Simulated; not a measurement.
# C4H6O4 at 3 levels of theory: results, times and hardware

C4H6O4 (SMILES O=COCCC(=O)O) has 14 atoms, and is taken here as neutral and with spin multiplicity 1. A run at the CCSD(T)/def2-SVP level (142 basis functions) took 46 s, on 4 threads of an Arm Neoverse V1.

Neighbour distances: C–O 1.20 to 1.43 Å, C–C 1.50 to 1.51 Å, O–H 0.97 Å, C–H 1.10 to 1.11 Å. Single points, computed with an electronic-structure code. Each run used 4 threads of an Arm Neoverse V1.

| Method | Basis | Energy (hartree) | Correlation energy (hartree) | Wall time | Notes |
| --- | --- | --- | --- | --- | --- |
| MP2 | def2-TZVPP (332 functions) | −456.20950 | −1.57234 | 9.6 s | 8 frozen orbitals |
| CCSD(T) | def2-SVP (142 functions) | −455.43598 | −1.33889 | 46 s | 8 frozen orbitals |

No cost ratio is given, since the runs differ in settings.

Another geometry was used too. Neighbour distances: C–O 1.19 to 1.43 Å, C–C 1.51 to 1.53 Å, O–H 0.97 Å, C–H 1.09 to 1.10 Å. Single point, computed with an electronic-structure code. Settings: def2-SVP (142 functions); no search from other starts. r²SCAN-D4 took 2.0 s on 4 threads of an Arm Neoverse V1. Result: energy −456.37823 hartree.

The CCSD(T)/def2-SVP run was launched with `dft run input.yaml --threads 4 --pin off --max-ram 8700MiB --events-out events.jsonl --progress --plain --runs-dir runs`.

Each time is the wall time of a single run on a shared host, where other jobs can slow it. The times of the program are those of a development build of December 2026. Unless noted, its times include a search for a lower state from other starts. The results hold for the settings shown, and need not be converged.
